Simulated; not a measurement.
# What HF and r²SCAN cost for C4H7GaO2

C4H7GaO2 has 14 atoms, and is taken here as neutral and with spin multiplicity 1. A run at the r²SCAN-D4/def2-SVP level (151 basis functions) took 2.7 s, on 4 threads of an Arm Neoverse V2. Every run below took under ten seconds.

Neighbour distances include: Ga–O 1.88 to 1.95 Å, C–O 1.26 to 1.30 Å, C–C 1.40 to 1.68 Å, Ga–H 1.53 to 1.55 Å. Single points, run with an electronic-structure code. Each run used 4 threads of an Arm Neoverse V2.
- r²SCAN-D4 (def2-SVP, 151 functions; no search from other starts): 2.7 s; energy −2231.28849 hartree
- HF (STO-3G, 55 functions): 0.26 s; energy −2202.23713 hartree

No cost ratio is given, since the runs differ in settings.

The r²SCAN-D4/def2-SVP run was launched with `dft run input.yaml --threads 4 --pin off --max-ram 7830MiB --events-out events.jsonl --progress --plain --runs-dir runs`.

Times are wall-clock times, each measured once on a shared host, where other jobs can slow it. The program was a development build of December 2026, and later builds may differ in speed. Unless noted, its times include a search for a lower state from other starts. Results belong to these settings; their convergence is not shown here.
